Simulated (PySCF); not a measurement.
# What B97-D and PBE0 cost for C3H9ClSi2

C3H9ClSi2 (SMILES [SiH3]C=C[SiH2]CCl) has 15 atoms, and is taken here as neutral and with spin multiplicity 1. A TDDFT calculation at the PBE0/def2-SVPD level (207 basis functions) needed 36 s in PySCF, on 1 thread of an Arm Neoverse V2.

Neighbour distances include: C–Cl 1.79 Å, Si–C 1.88 to 1.91 Å, C–C 1.33 Å, Si–H 1.46 to 1.47 Å. TDDFT calculations with polarisability, computed with PySCF 2.14.0 (with in-house routines). Settings: density fitting. Hardware for each run: 1 thread of an Arm Neoverse V2.

| Method | Basis | Lowest singlet excitation (eV) | HOMO–LUMO gap (eV) | Wall time | Notes |
| --- | --- | --- | --- | --- | --- |
| B97-D | def2-TZVP (258 functions) | 4.88 | 4.83 | 43 s | 3 singlets and 2 triplets; Tamm–Dancoff |
| PBE0 | def2-SVPD (207 functions) | 5.71 | 7.02 | 36 s | 6 singlets and 2 triplets; also fields on a grid |

No ratio is drawn from the two times, since the runs differ in settings.

Times are wall-clock times, each measured once on a shared host, where other jobs can slow it. Results belong to these settings; their convergence is not shown here.
